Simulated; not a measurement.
# The cost of calculations on Ge4H5

Ge4H5 has 9 atoms, and is taken here as neutral and with spin multiplicity 2. A run at the RPA@PBE/def2-TZVP level (222 basis functions) took 11 s, on 4 threads of an Arm Neoverse V1, building on an earlier run. Every run below took under a minute.

Neighbour distances: Ge–Ge 2.44 to 2.45 Å, Ge–H 1.54 to 1.56 Å. Single points, run with an electronic-structure code. Settings: unrestricted; no search from other starts. Each run used 4 threads of an Arm Neoverse V1.

| Method | Basis | Energy (hartree) | Correlation energy (hartree) | Dipole (D) | Wall time | Notes |
| --- | --- | --- | --- | --- | --- | --- |
| LDA | def2-TZVP (222 functions) | −8298.35523 | – | – | 3.0 s | started from an earlier run |
| PBE-D4 | def2-TZVP (222 functions) | −8309.76101 | – | – | 6.5 s | started from an earlier run |
| r²SCAN-D4 | def2-TZVP (222 functions) | −8310.97775 | – | 0.34 | 16 s | started from an earlier run; also forces |
| HF | 6-31G (118 functions) | −8302.95623 | – | – | 4.9 s |  |
| B3LYP-D4 | def2-TZVP (222 functions) | −8311.21148 | – | – | 12 s | started from an earlier run |
| PBE0-D4 | def2-TZVP (222 functions) | −8309.97000 | – | – | 13 s | started from an earlier run |
| MP2 | def2-TZVP (222 functions) | −8305.31291 | −0.96530 | – | 17 s | 36 frozen orbitals; started from an earlier run |
| RPA@PBE | def2-TZVP (222 functions) | −8305.76875 | −1.53163 | – | 11 s | 36 frozen orbitals; started from an earlier run |

No ratio to PBE-D4/def2-TZVP is drawn for the higher levels, because of different settings or a start from an earlier run. ⟨S²⟩ of the unrestricted determinant reaches 1.24, against 0.75 for a pure spin state.

The RPA@PBE/def2-TZVP run was launched with `dft run in.yaml --threads 4 --pin off --events-out ev --progress --plain --max-ram 4787MiB`.

Times are wall-clock times, each measured once on a shared host, where other jobs can slow it. The program was a development build of December 2026, and later builds may differ in speed. Results belong to these settings; their convergence is not shown here.
